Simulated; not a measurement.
# How long does r²SCAN take for Si2HOCl?

Si2HOCl (SMILES O=[Si]=[SiH]Cl) has 5 atoms, and is taken here as neutral and with spin multiplicity 1. A run at the r²SCAN-D4/def2-SVP level (73 basis functions) finished in 0.72 s, on 1 thread of an AMD EPYC 9R45 (Zen 5). Every run below took under ten seconds.

Neighbour distances: Si–Cl 2.05 Å, Si–Si 2.32 Å, Si–O 1.52 Å, Si–H 1.50 Å. Single points, computed with an electronic-structure code. Each run used 1 thread of an AMD EPYC 9R45 (Zen 5).

| Method | Basis | Energy (hartree) | HOMO–LUMO gap (eV) | Wall time | Notes |
| --- | --- | --- | --- | --- | --- |
| r²SCAN-D4 | def2-SVP (73 functions) | −1114.46254 | 0.84 | 0.72 s | no search from other starts |
| HF | STO-3G (33 functions) | −1100.09744 | – | 0.10 s |  |

No cost ratio is given, since the runs differ in settings.

The r²SCAN-D4/def2-SVP run was launched with `dft run input.yaml --threads 1 --pin off --max-ram 2610MiB --events-out events.jsonl --progress --plain --runs-dir runs`.

Each time is the wall time of a single run on a host shared with other jobs, which makes it rough. The program was a development build of December 2026, and later builds may differ in speed. Unless noted, its times include a search for a lower state from other starts. Results belong to these settings; their convergence is not shown here.
